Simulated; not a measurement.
What HF and r²SCAN cost for C4H6FN

C4H6FN (SMILES C=NC=C(C)F) has 12 atoms, and is taken here as neutral and with spin multiplicity 1. A run at the r²SCAN-D4/def2-SVP level (114 basis functions) needed 1.5 s, on 2 threads of an Intel Xeon Platinum 8375C (Ice Lake). Every run below took under ten seconds.

Neighbour distances: C–F 1.35 Å, C–N 1.26 to 1.38 Å, C–C 1.33 to 1.48 Å, C–H 1.08 to 1.09 Å. Single points, computed with an electronic-structure code. Hardware for each run: 2 threads of an Intel Xeon Platinum 8375C (Ice Lake).

Method     Basis                     Energy (hartree)  Wall time  Notes
r²SCAN-D4  def2-SVP (114 functions)  −310.18308        1.5 s      no search from other starts
HF         STO-3G (36 functions)     −304.80990        0.18 s

No ratio is drawn from the two times, since the runs differ in settings.

The r²SCAN-D4/def2-SVP run was launched with:
    dft run input.yaml --threads 2 --pin off --max-ram 4350MiB --events-out events.jsonl --progress --plain --runs-dir runs

Times are wall-clock times, each measured once on a shared host, where other jobs can slow it. The program was a development build of December 2026, and later builds may differ in speed. Unless noted, its times include a search for a lower state from other starts. The results hold for the settings shown, and need not be converged.
